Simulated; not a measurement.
# HfNH2 at 11 levels of theory: results, times and hardware

HfNH2 has 4 atoms, and is taken here with a charge of +1 and with spin multiplicity 7, which need not be its ground state. A run at the CCSDT(Q)/def2-SVP level (56 basis functions) finished in 94 s, on 1 thread of an Arm Neoverse V2. Every run below took under five minutes.

Neighbour distances: Hf–N 2.33 Å, N–H 1.03 Å. Single points, run with an electronic-structure code. Settings: unrestricted; core potential.

| Method | Basis | Energy (hartree) | Correlation energy (hartree) | Wall time | Hardware | Notes |
| --- | --- | --- | --- | --- | --- | --- |
| PBE | def2-SVP (56 functions) | −103.10782 | – | 16 s | 1 thread, Arm Neoverse V2 |  |
| revPBE | def2-SVP (56 functions) | −103.20184 | – | 15 s | 1 thread, Arm Neoverse V2 |  |
| r²SCAN | def2-SVP (56 functions) | −103.16240 | – | 30 s | 1 thread, Arm Neoverse V2 |  |
| HF | def2-SVP (56 functions) | −102.40888 | – | 2.4 s | 1 thread, Arm Neoverse V2 |  |
| B3LYP | def2-SVP (56 functions) | −103.16777 | – | 8.5 s | 1 thread, Arm Neoverse V2 |  |
| PBE0 | def2-SVP (56 functions) | −103.08571 | – | 8.5 s | 1 thread, Arm Neoverse V2 |  |
| ωB97M-V | def2-SVP (56 functions) | −103.03715 | – | 43 s | 1 thread, Arm Neoverse V2 |  |
| B2PLYP | def2-SVP (56 functions) | −102.91780 | – | 17 s | 1 thread, Arm Neoverse V2 | 5 frozen orbitals |
| RPA@PBE | def2-SVP (56 functions) | −102.68313 | −0.29712 | 23 s | 1 thread, Arm Neoverse V2 | 5 frozen orbitals |
| CCSD(T) | def2-SVP (56 functions) | −102.56698 | −0.15810 | 33 s | 1 thread, Arm Neoverse V2 | 5 frozen orbitals |
| CCSD(T) | def2-TZVPP (115 functions) | −102.69438 | −0.19984 | 33 s | 1 × NVIDIA H100 + 2 threads, AMD EPYC 7R13 (Zen 3) | 5 frozen orbitals; also forces |
| CCSDT(Q) | def2-SVP (56 functions) | −102.56768 | −0.15880 | 94 s | 1 thread, Arm Neoverse V2 | 5 frozen orbitals |

No ratio to PBE/def2-SVP is drawn for the higher levels, because of different hardware or settings or searches for a lower state. CCSDT(Q)/def2-SVP lies 0.70 millihartree below CCSD(T)/def2-SVP.

The CCSDT(Q)/def2-SVP run was launched with `dft run in.yaml --threads 1 --pin off --events-out ev --progress --plain --max-ram 2393MiB`.

Times are wall-clock times, each measured once on a shared host, where other jobs can slow it. Other jobs may have used the GPU too. The program was a development build of December 2026, and later builds may differ in speed. Unless noted, its times include a search for a lower state from other starts. The results hold for the settings shown, and need not be converged.
